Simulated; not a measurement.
# What HF and B3LYP cost for SiH3OBrCl2

SiH3OBrCl2 has 8 atoms, and is taken here as neutral and with spin multiplicity 1. A geometry optimisation at the B3LYP/def2-SVP level (115 basis functions) needed 2.0 min, on 2 threads of an Intel Xeon Platinum 8488C (Sapphire Rapids). Every run below took under five minutes.

Neighbour distances at the start include: Si–Cl 2.05 to 2.07 Å, Si–O 1.72 Å, Br–H 1.48 Å, Si–H 1.47 Å. No bond of normal length joins SiH2OCl2 and HBr, which come within 2.27 Å. Geometry optimisation, run with an electronic-structure code. Settings: def2-SVP (115 functions). B3LYP took 2.0 min on 2 threads of an Intel Xeon Platinum 8488C (Sapphire Rapids). Result: energy −3860.54802 hartree, dipole 2.04 D.

Neighbour distances at the start include: Si–Cl 2.04 to 2.06 Å, Si–O 1.70 Å, Br–H 1.47 Å, Si–H 1.45 Å. No bond of normal length joins SiH2OCl2 and HBr, which come within 2.27 Å. Geometry optimisation, run with an electronic-structure code. Settings: def2-SVP (115 functions). HF took 35 s on 2 threads of an Intel Xeon 6975P-C (Granite Rapids). Result: energy −3856.36191 hartree, dipole 1.52 D.

The B3LYP run was launched with `dft run input.yaml --threads 2 --pin off --max-ram 3072MiB --backend cpu --events-out ev --progress --plain --runs-dir out`.

Times are wall-clock times, each measured once on a shared host, where other jobs can slow it. The program was a development build of December 2026, and later builds may differ in speed. Unless noted, its times include a search for a lower state from other starts. Results belong to these settings; their convergence is not shown here.
